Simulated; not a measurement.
# C2H5AlLi: results and run times by method

C2H5AlLi has 9 atoms, and is taken here with a charge of +1 and with spin multiplicity 1. A run at the r²SCAN-D4/def2-SVP level (80 basis functions) took 2.0 s, on 1 thread of an Arm Neoverse V2. Every run below took under ten seconds.

Neighbour distances include: Al–C 1.97 Å, C–C 1.34 Å, Al–H 1.53 to 1.71 Å, C–H 1.08 to 1.11 Å. Single points, run with an electronic-structure code. Each one ran with 1 thread of an Arm Neoverse V2.

| Method | Basis | Energy (hartree) | Wall time | Notes |
| --- | --- | --- | --- | --- |
| r²SCAN-D4 | def2-SVP (80 functions) | −328.69227 | 2.0 s | no search from other starts |
| HF | STO-3G (29 functions) | −323.89193 | 0.14 s |  |

No cost ratio is given, since the runs differ in settings.

The r²SCAN-D4/def2-SVP run was launched with `dft run input.yaml --threads 1 --pin off --max-ram 2610MiB --events-out events.jsonl --progress --plain --runs-dir runs`.

Times are wall-clock times, each measured once on a shared host, where other jobs can slow it. The program was a development build of December 2026, and later builds may differ in speed. Unless noted, its times include a search for a lower state from other starts. Results belong to these settings; their convergence is not shown here.
